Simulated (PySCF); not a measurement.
# What revPBE and PBE0 cost for CH3N2Nd

CH3N2Nd has 7 atoms, and is taken here with a charge of +2 and with spin multiplicity 1. A run at the PBE0 level (90 basis functions) took 3.3 s in PySCF, on 2 threads of an Arm Neoverse V2, building on an earlier run. Every run below took under ten seconds.

Neighbour distances include: Nd–N 2.23 Å, Nd–C 2.65 Å, C–N 1.34 Å, N–H 1.02 Å. Single points with forces, run with PySCF 2.14.0. Settings: Nd lcecp-1-SVP with ECP49, N def2-SVP, C def2-SVP, H def2-SVP (90 functions); density fitting; 3 f electrons in the core, outside the multiplicity; started from an earlier run. Hardware for each run: 2 threads of an Arm Neoverse V2.

| Method | Energy (hartree) | HOMO–LUMO gap (eV) | Wall time |
| --- | --- | --- | --- |
| revPBE | −182.65729 | 3.23 | 3.9 s |
| M06-L | −182.64167 | 3.75 | 5.1 s |
| PBE0 | −182.47677 | 5.15 | 3.3 s |
| TPSSh | −182.66437 | 4.15 | 4.9 s |

No ratio to revPBE is drawn for M06-L, PBE0 or TPSSh, because of a start from an earlier run.

The PBE0 run was launched with `OMP_NUM_THREADS=2 python run.py`.

Times are wall-clock times, each measured once on a shared host, where other jobs can slow it. Results belong to these settings; their convergence is not shown here.
